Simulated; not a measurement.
# How long does CCSD(T) take for C3H8AlGa?

C3H8AlGa has 13 atoms, and is taken here as neutral and with spin multiplicity 1. A run at the CCSD(T)/def2-SVP level (132 basis functions) took 24 s, on 2 threads of an Arm Neoverse V1.

Neighbour distances include: Ga–Al 2.47 Å, Al–C 1.95 to 2.38 Å, C–C 1.56 to 1.57 Å, Al–H 1.67 to 1.68 Å. Single points, computed with an electronic-structure code. Hardware for each run: 2 threads of an Arm Neoverse V1.
- MP2 (def2-TZVPP, 295 functions; 17 frozen orbitals): 12 s; energy −2284.26221 hartree, correlation energy −0.83444 hartree
- CCSD(T) (def2-SVP, 132 functions; 17 frozen orbitals): 24 s; energy −2283.74987 hartree, correlation energy −0.78552 hartree

No cost ratio is given, since the runs differ in settings.

Another geometry was used too. Neighbour distances include: Ga–Al 2.62 Å, Al–C 1.98 to 2.44 Å, C–C 1.55 to 1.56 Å, Al–H 1.63 to 1.65 Å. Single point, run with an electronic-structure code. Settings: def2-SVP (132 functions); no search from other starts. r²SCAN-D4 took 3.9 s on 2 threads of an Arm Neoverse V1. Result: energy −2285.86014 hartree.

The CCSD(T)/def2-SVP run was launched with `dft run input.yaml --threads 2 --pin off --max-ram 4350MiB --events-out events.jsonl --progress --plain --runs-dir runs`.

Each time is the wall time of a single run on a shared host, where other jobs can slow it. The program was a development build of December 2026, and later builds may differ in speed. Unless noted, its times include a search for a lower state from other starts. The results hold for the settings shown, and need not be converged.
